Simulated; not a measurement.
# Timings for C9H13BFO4: PBE, PBE0 and more

C9H13BFO4 (SMILES CO[B-](OC)(OC)Oc1ccc(F)cc1) has 28 atoms, and is taken here with a charge of −1 and with spin multiplicity 1. A run at the PBE0-D4/def2-SVPD level (419 basis functions) finished in 40 s, on 4 threads of an Arm Neoverse V1, building on an earlier run.

Neighbour distances include: C–F 1.37 Å, C–O 1.33 to 1.39 Å, B–O 1.46 to 1.52 Å, C–C 1.40 to 1.43 Å. Single points, computed with an electronic-structure code. Settings: no search from other starts. Each run used 4 threads of an Arm Neoverse V1.

| Method | Basis | Energy (hartree) | HOMO–LUMO gap (eV) | Wall time | Notes |
| --- | --- | --- | --- | --- | --- |
| PBE-D4 | def2-SVPD (419 functions) | −775.17483 | 3.52 | 20 s | started from an earlier run |
| r²SCAN-D4 | def2-SVP (275 functions) | −775.57992 | 3.84 | 15 s | started from an earlier run; also forces |
| HF | 6-31G (161 functions) | −771.80636 | 11.45 | 3.3 s |  |
| B3LYP-D4 | 6-31G (161 functions) | −776.38404 | 5.22 | 6.5 s |  |
| PBE0-D4 | def2-SVPD (419 functions) | −775.20515 | 5.43 | 40 s | started from an earlier run |

With matching settings and hardware, B3LYP-D4/6-31G took about 2.0 times as long as HF/6-31G. No ratio to HF/6-31G is drawn for PBE0-D4/def2-SVPD, since the runs differ in settings.

The PBE0-D4/def2-SVPD run was launched with `dft run in.yaml --threads 4 --pin off --events-out ev --progress --plain --max-ram 6963MiB`.

Each time is the wall time of a single run on a shared host, where other jobs can slow it. The program was a development build of December 2026, and later builds may differ in speed. The results hold for the settings shown, and need not be converged.
